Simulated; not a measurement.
# What PBE and CCSD(T) cost for C2H5O

C2H5O has 8 atoms, and is taken here with a charge of −1 and with spin multiplicity 1. A run at the CCSD(T)/def2-TZVPPD level (199 basis functions) needed 54 s, on 2 threads of an Arm Neoverse V1.

Neighbour distances: C–C 1.33 Å, O–H 0.96 Å, C–H 1.09 to 1.12 Å. No bond of normal length joins C2H4 and HO, which come within 1.78 Å. Single points, run with an electronic-structure code. Settings: def2-TZVPPD (199 functions). Each run used 2 threads of an Arm Neoverse V1.
- PBE-D4: 1.9 s; energy −154.28028 hartree
- r²SCAN-D4: 3.5 s; energy −154.37274 hartree
- B3LYP-D4: 2.3 s; energy −154.48487 hartree
- PBE0-D4: 2.2 s; energy −154.28105 hartree, HOMO–LUMO gap 3.90 eV
- ωB97M-V: 7.5 s; energy −154.39145 hartree
- CCSD(T) (3 frozen orbitals): 54 s; energy −154.16327 hartree, correlation energy −0.67062 hartree

With matching settings and hardware, r²SCAN-D4 took about 1.9 times as long as PBE-D4, ωB97M-V about 4.1 times and CCSD(T) about 29 times. The highest filled level lies above zero in at least one run, where the extra charge is then held only by the finite basis.

The CCSD(T) run was launched with `dft run in.yaml --threads 2 --pin off --events-out ev --progress --plain --max-ram 4352MiB`.

Times are wall-clock times, each measured once on a shared host, where other jobs can slow it. The program was a development build of December 2026, and later builds may differ in speed. Unless noted, its times include a search for a lower state from other starts. Results belong to these settings; their convergence is not shown here.
